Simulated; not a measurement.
# CH4S2Se: results and run times by method

CH4S2Se (SMILES CS(S)=[Se]) has 8 atoms, and is taken here as neutral and with spin multiplicity 1. A run at the r²SCAN-D4/def2-SVP level (102 basis functions) finished in 2.3 s, on 2 threads of an Intel Xeon at 2.7 GHz.

Neighbour distances include: Se–S 2.09 Å, S–S 2.20 Å, C–S 1.83 Å, S–H 1.33 Å. Single points, computed with an electronic-structure code. Each one ran with 2 threads of an Intel Xeon at 2.7 GHz.

| Method | Basis | Energy (hartree) | Wall time | Notes |
| --- | --- | --- | --- | --- |
| r²SCAN-D4 | def2-SVP (102 functions) | −3237.77432 | 2.3 s | no search from other starts |
| HF | STO-3G (45 functions) | −3199.57496 | 0.32 s |  |

No cost ratio is given, since the runs differ in settings.

The r²SCAN-D4/def2-SVP run was launched with `dft run input.yaml --threads 2 --pin off --max-ram 4350MiB --events-out events.jsonl --progress --plain --runs-dir runs`.

Each time is the wall time of a single run on a host shared with other jobs, which makes it rough. The times of the program are those of a development build of December 2026. Unless noted, its times include a search for a lower state from other starts. The results hold for the settings shown, and need not be converged.
